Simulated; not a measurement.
# GeSi7O15: results and run times by method

The system is a supercell of composition GeSi7O15 with a charge of +2 per cell. A run at the HSE06 level (23 atoms, 1×1×1 shifted k mesh) took 11 s, on 8 threads of an Arm Neoverse V1. Every run below took under a minute.

Cell: 23 atoms, edges of 8.726, 8.726 and 7.186 Å, angles of 65.7°, 65.7° and 48.6°, 15.93 Å³ per atom. Single points with forces, computed with an electronic-structure code. Settings: no spin polarisation. Each one ran with 8 threads of an Arm Neoverse V1.

| Method | Basis | k mesh | Gap (eV) | Largest force (eV/Å) | Wall time |
| --- | --- | --- | --- | --- | --- |
| LDA | PAW (an earlier set), 420 eV | 1×1×1 shifted | 3.69 | 0.783 | 1.5 s |
| PBE | PAW (an earlier set), 420 eV | 2×2×2 shifted | 3.80 | 0.030 | 3.6 s |
| r²SCAN | PAW (an earlier set), 500 eV | 1×1×1 shifted | 4.42 | 0.700 | 3.1 s |
| HSE06 | PAW (an earlier set), 420 eV | 1×1×1 shifted | 5.68 | 0.864 | 11 s |

With matching settings and hardware, HSE06 took about 7.3 times as long as LDA. No ratio to LDA is drawn for r²SCAN, since the runs differ in settings. From LDA to HSE06 the gap goes from 3.69 to 5.68 eV.

The HSE06 run was launched with `dft run input.yaml --threads 8 --pin off --max-ram 19783MiB --backend cpu --events-out ev --progress --plain --runs-dir out`.

Each time is the wall time of a single run on a shared host, where other jobs can slow it. The program was a development build of December 2026, and later builds may differ in speed. Gaps lie between the cell's highest filled and lowest empty level on the k mesh. The 1×1×1 mesh is coarse, and a denser one would cost more. Results belong to these settings; their convergence is not shown here.
